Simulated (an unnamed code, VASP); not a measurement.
# Timings for In4Ge8P4: PBE, HSE06 and more

The system is an interface cell of composition In4Ge8P4. A run at the HSE06 level (16 atoms, 4×4×2 k mesh) needed 86 s in the unnamed code, on one NVIDIA H100 GPU and 2 threads of an AMD EPYC 7R13 (Zen 3).

Cell: 16 atoms, edges of 4.214, 5.960 and 16.444 Å, angles of 90°. Single points, run with the unnamed code. Settings: no spin polarisation. Each one ran with one NVIDIA H100 GPU and 2 threads of an AMD EPYC 7R13 (Zen 3).
- r²SCAN (plane waves to 500 eV with PAW (an earlier set); 6×4×2 mesh; also forces): 20 s; gap 0.01 eV, largest force 0.062 eV/Å
- HSE06 (plane waves to 420 eV with PAW (an earlier set); 4×4×2 mesh): 86 s; gap 0.26 eV

No cost ratio is given, since the runs differ in settings.

The cell is the same as above. Single point with forces and stress, run with VASP 6.6.1. Settings: plane waves to 410 eV with PAW (Ge_d, In_d, P); a 6×4×2 k mesh; no spin polarisation. PBE result: gap 0.07 eV, largest force 0.009 eV/Å.

Times are wall-clock times, each measured once on a host shared with other jobs, which makes it rough. Other jobs may have used the GPU too. The unnamed code was a development build of December 2026, and later builds may differ in speed. Gaps lie between the cell's highest filled and lowest empty level on the k mesh. Results belong to these settings; their convergence is not shown here.
